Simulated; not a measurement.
What PBE and PBE0 cost for Na4Li2

Na4Li2 has 6 atoms, and is taken here as neutral and with spin multiplicity 3, which need not be its ground state. A run at the PBE0/def2-TZVP level (156 basis functions) finished in 12 s, on 4 threads of an Arm Neoverse V2. Every run below took under a minute.

Neighbour distances: Na–Na 3.61 to 3.74 Å, Na–Li 3.08 to 3.43 Å, Li–Li 2.88 Å. Single points, computed with an electronic-structure code. Settings: def2-TZVP (156 functions); unrestricted; no search from other starts. Each run used 4 threads of an Arm Neoverse V2.

Method  Energy (hartree)  Wall time  Notes
PBE     −663.68205        7.0 s      started from an earlier run
r²SCAN  −664.04571        17 s       started from an earlier run
PBE0    −663.74454        12 s

No ratio to PBE is drawn for r²SCAN or PBE0, because of different settings or a start from an earlier run. ⟨S²⟩ of the unrestricted determinant reaches 2.19, against 2.00 for a pure spin state.

The PBE0 run was launched with:
    dft run in.yaml --threads 4 --pin off --events-out ev --progress --plain --max-ram 3916MiB

Times are wall-clock times, each measured once on a host shared with other jobs, which makes it rough. The program was a development build of December 2026, and later builds may differ in speed. The results hold for the settings shown, and need not be converged.
